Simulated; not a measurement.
# How long does r²SCAN take for AlBGeH3?

AlBGeH3 (SMILES [BH]1[AlH][GeH]1) has 6 atoms, and is taken here as neutral and with spin multiplicity 2. A run at the r²SCAN-D4/def2-SVP level (79 basis functions) took 6.3 s, on 1 thread of an Arm Neoverse V1.

Neighbour distances include: Al–Ge 2.45 Å, B–Ge 2.11 Å, Al–B 2.02 Å, Ge–H 1.62 Å. Single points, computed with an electronic-structure code. Settings: unrestricted. Hardware for each run: 1 thread of an Arm Neoverse V1.

| Method | Basis | Energy (hartree) | Wall time | Notes |
| --- | --- | --- | --- | --- |
| r²SCAN-D4 | def2-SVP (79 functions) | −2345.55696 | 6.3 s | no search from other starts |
| HF | STO-3G (35 functions) | −2316.69902 | 0.54 s |  |

No cost ratio is given, since the runs differ in settings.

The r²SCAN-D4/def2-SVP run was launched with `dft run input.yaml --threads 1 --pin off --max-ram 2610MiB --events-out events.jsonl --progress --plain --runs-dir runs`.

Each time is the wall time of a single run on a shared host, where other jobs can slow it. The times of the program are those of a development build of December 2026. Unless noted, its times include a search for a lower state from other starts. The results hold for the settings shown, and need not be converged.
